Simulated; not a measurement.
CH3LiS2 at 2 levels of theory: results, times and hardware

CH3LiS2 has 7 atoms, and is taken here as neutral and with spin multiplicity 1. A run at the r²SCAN-D4/def2-SVP level (74 basis functions) needed 2.4 s, on 1 thread of an Intel Xeon Platinum 8259CL (Cascade Lake).

Neighbour distances include: S–S 2.05 Å, C–S 1.78 Å, Li–S 2.43 Å, Li–C 2.35 Å. Single points, run with an electronic-structure code. Each one ran with 1 thread of an Intel Xeon Platinum 8259CL (Cascade Lake).

Method     Basis                    Energy (hartree)  Wall time  Notes
r²SCAN-D4  def2-SVP (74 functions)  −843.36755        2.4 s      no search from other starts
HF         STO-3G (31 functions)    −832.81831        0.36 s

No ratio is drawn from the two times, since the runs differ in settings.

The r²SCAN-D4/def2-SVP run was launched with:
    dft run input.yaml --threads 1 --pin off --max-ram 2610MiB --events-out events.jsonl --progress --plain --runs-dir runs

Each time is the wall time of a single run on a host shared with other jobs, which makes it rough. The times of the program are those of a development build of December 2026. Unless noted, its times include a search for a lower state from other starts. Results belong to these settings; their convergence is not shown here.
